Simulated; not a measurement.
# What PBE and CCSD(T) cost for SbH2Cl

SbH2Cl has 4 atoms, and is taken here with a charge of −1 and with spin multiplicity 2. A run at the CCSD(T)/def2-TZVPD level (120 basis functions) took 12 s, on 4 threads of an Arm Neoverse V1, building on an earlier run.

Neighbour distances: Sb–Cl 2.36 Å, Sb–H 1.71 Å. Single points, run with an electronic-structure code. Settings: def2-TZVPD (120 functions); unrestricted; core potential. Each one ran with 4 threads of an Arm Neoverse V1.

| Method | Energy (hartree) | Correlation energy (hartree) | Wall time | Notes |
| --- | --- | --- | --- | --- |
| PBE-D4 | −701.50065 | – | 1.4 s | no search from other starts; started from an earlier run |
| r²SCAN-D4 | −701.75550 | – | 3.5 s | no search from other starts; started from an earlier run |
| PBE0-D4 | −701.54777 | – | 2.5 s |  |
| CCSD(T) | −700.53104 | −0.59426 | 12 s | 9 frozen orbitals; no search from other starts; started from an earlier run |

No ratio to PBE-D4 is drawn for r²SCAN-D4, PBE0-D4 or CCSD(T), because of different settings or a start from an earlier run. The highest filled level lies above zero in at least one run, where the extra charge is then held only by the finite basis.

The CCSD(T) run was launched with `dft run in.yaml --threads 4 --pin off --events-out ev --progress --plain --max-ram 3916MiB`.

Each time is the wall time of a single run on a shared host, where other jobs can slow it. The program was a development build of December 2026, and later builds may differ in speed. Unless noted, its times include a search for a lower state from other starts. Results belong to these settings; their convergence is not shown here.
